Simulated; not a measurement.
# C2H7InO2 at 2 levels of theory: results, times and hardware

C2H7InO2 (SMILES C[O][In]([CH3])[OH]) has 12 atoms, and is taken here as neutral and with spin multiplicity 3, which need not be its ground state. A run at the RPA@HF/def2-mTZVPP level (157 basis functions) needed 48 s, on 4 threads of an Intel Xeon Platinum 8259CL (Cascade Lake). Every run below took under a minute.

Neighbour distances include: In–O 1.98 to 1.99 Å, In–C 2.13 Å, C–O 1.40 Å, O–H 0.96 Å. Single point, computed with an electronic-structure code. Settings: def2-mTZVPP (157 functions); unrestricted; core potential. RPA@HF (8 frozen orbitals) took 48 s on 4 threads of an Intel Xeon Platinum 8259CL (Cascade Lake). Result: energy −419.61453 hartree, correlation energy −0.94144 hartree.

Another geometry was used too. Neighbour distances include: In–O 1.97 to 2.01 Å, In–C 2.21 Å, C–O 1.40 Å, O–H 0.96 Å. Single point, computed with an electronic-structure code. Settings: def2-SVP (117 functions); unrestricted; no search from other starts; core potential. r²SCAN-D4 took 8.4 s on 2 threads of an Arm Neoverse V1. Result: energy −420.60786 hartree.

The RPA@HF/def2-mTZVPP run was launched with `dft run in.yaml --threads 4 --pin off --events-out ev --progress --plain --max-ram 10444MiB`.

Times are wall-clock times, each measured once on a shared host, where other jobs can slow it. The times of the program are those of a development build of December 2026. Unless noted, its times include a search for a lower state from other starts. Results belong to these settings; their convergence is not shown here.
